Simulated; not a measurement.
# CH3LiOS: results and run times by method

CH3LiOS (SMILES C[O+]1[Li-][S]1) has 7 atoms, and is taken here as neutral and with spin multiplicity 1. A run at the r²SCAN-D4/def2-SVP level (70 basis functions) took 1.3 s, on 2 threads of an Arm Neoverse V1. Every run below took under ten seconds.

Neighbour distances include: S–O 1.80 Å, Li–S 2.19 Å, C–O 1.40 Å, Li–O 1.82 Å. Single points, run with an electronic-structure code. Each run used 2 threads of an Arm Neoverse V1.

| Method | Basis | Energy (hartree) | Wall time | Notes |
| --- | --- | --- | --- | --- |
| r²SCAN-D4 | def2-SVP (70 functions) | −520.53734 | 1.3 s | no search from other starts |
| HF | STO-3G (27 functions) | −513.53435 | 0.10 s |  |

No ratio is drawn from the two times, since the runs differ in settings.

The r²SCAN-D4/def2-SVP run was launched with `dft run input.yaml --threads 2 --pin off --max-ram 4350MiB --events-out events.jsonl --progress --plain --runs-dir runs`.

Times are wall-clock times, each measured once on a host shared with other jobs, which makes it rough. The program was a development build of December 2026, and later builds may differ in speed. Unless noted, its times include a search for a lower state from other starts. Results belong to these settings; their convergence is not shown here.
